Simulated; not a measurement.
# Timings for BH2Se: PBE, CCSD(T) and more

BH2Se (SMILES B[Se-]) has 4 atoms, and is taken here with a charge of −1 and with spin multiplicity 1. A run at the CCSD(T)/def2-TZVPPD level (128 basis functions) finished in 4.9 s, on 2 threads of an Arm Neoverse V1. Every run below took under ten seconds.

Neighbour distances: B–Se 1.88 Å, B–H 1.21 Å. Single points, run with an electronic-structure code. Settings: def2-TZVPPD (128 functions). Each one ran with 2 threads of an Arm Neoverse V1.
- PBE-D4: 2.8 s; energy −2427.26757 hartree
- r²SCAN-D4: 3.2 s; energy −2427.64289 hartree
- B3LYP-D4: 1.7 s; energy −2427.72380 hartree
- PBE0-D4: 1.4 s; energy −2427.35141 hartree, HOMO–LUMO gap 3.87 eV
- ωB97M-V: 6.5 s; energy −2427.51869 hartree
- CCSD(T) (10 frozen orbitals): 4.9 s; energy −2426.16840 hartree, correlation energy −0.42542 hartree

On like hardware and at like settings, r²SCAN-D4 took about 1.2 times as long as PBE-D4, ωB97M-V about 2.4 times and CCSD(T) about 1.8 times.

The CCSD(T) run was launched with `dft run in.yaml --threads 2 --pin off --events-out ev --progress --plain --max-ram 4352MiB`.

Each time is the wall time of a single run on a shared host, where other jobs can slow it. The program was a development build of December 2026, and later builds may differ in speed. Unless noted, its times include a search for a lower state from other starts. Results belong to these settings; their convergence is not shown here.
